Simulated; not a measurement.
Timings for C4H6F2: BLYP, CCSD(T) and more

C4H6F2 (SMILES CC(=CF)CF) has 12 atoms, and is taken here as neutral and with spin multiplicity 1. A run at the CCSD(T)/def2-TZVPP level (270 basis functions) took 3.7 min, on 4 threads of an AMD EPYC 7B13 (Zen 3). Every run below took under five minutes.

Neighbour distances: C–F 1.34 to 1.39 Å, C–C 1.32 to 1.49 Å, C–H 1.08 to 1.10 Å. Single points, run with an electronic-structure code. Each one ran with 4 threads of an AMD EPYC 7B13 (Zen 3).

Method      Basis                       Energy (hartree)  Correlation energy (hartree)  HOMO–LUMO gap (eV)  Dipole (D)  Wall time  Notes
BLYP-D4     def2-TZVPP (270 functions)  −355.76654        –                             5.21                –           2.0 s
revPBE-D4   def2-TZVPP (270 functions)  −355.75227        –                             5.25                –           1.9 s
B97M-V      def2-TZVPP (270 functions)  −355.77260        –                             5.79                –           7.0 s
r²SCAN-D4   def2-TZVPP (270 functions)  −355.66370        –                             5.68                1.90        3.8 s      also forces
HSE06-D4    def2-TZVPP (270 functions)  −355.44760        –                             6.70                –           2.9 s
PBE0-D4     def2-TZVPP (270 functions)  −355.46535        –                             7.48                –           2.6 s
r²SCANh-D4  def2-TZVPP (270 functions)  −355.64607        –                             6.52                –           4.1 s
PBE-QIDH    def2-TZVPP (270 functions)  −355.40959        –                             –                   –           5.5 s      6 frozen orbitals
MP2         def2-QZVPP (522 functions)  −355.22261        −1.24809                      –                   –           23 s       6 frozen orbitals
RPA@PBE     def2-TZVPP (270 functions)  −355.72266        −1.83041                      –                   –           5.5 s      6 frozen orbitals
CCSD(T)     def2-TZVPP (270 functions)  −355.19594        −1.23707                      –                   –           3.7 min    6 frozen orbitals

With matching settings and hardware, PBE-QIDH/def2-TZVPP took about 2.8 times as long as BLYP-D4/def2-TZVPP, RPA@PBE/def2-TZVPP about 2.8 times and CCSD(T)/def2-TZVPP about 110 times. No ratio to BLYP-D4/def2-TZVPP is drawn for r²SCAN-D4/def2-TZVPP or MP2/def2-QZVPP, since the runs differ in settings.

The CCSD(T)/def2-TZVPP run was launched with:
    dft run in.yaml --threads 4 --pin off --events-out ev --progress --plain --max-ram 10444MiB

Times are wall-clock times, each measured once on a shared host, where other jobs can slow it. The times of the program are those of a development build of December 2026. Unless noted, its times include a search for a lower state from other starts. The results hold for the settings shown, and need not be converged.
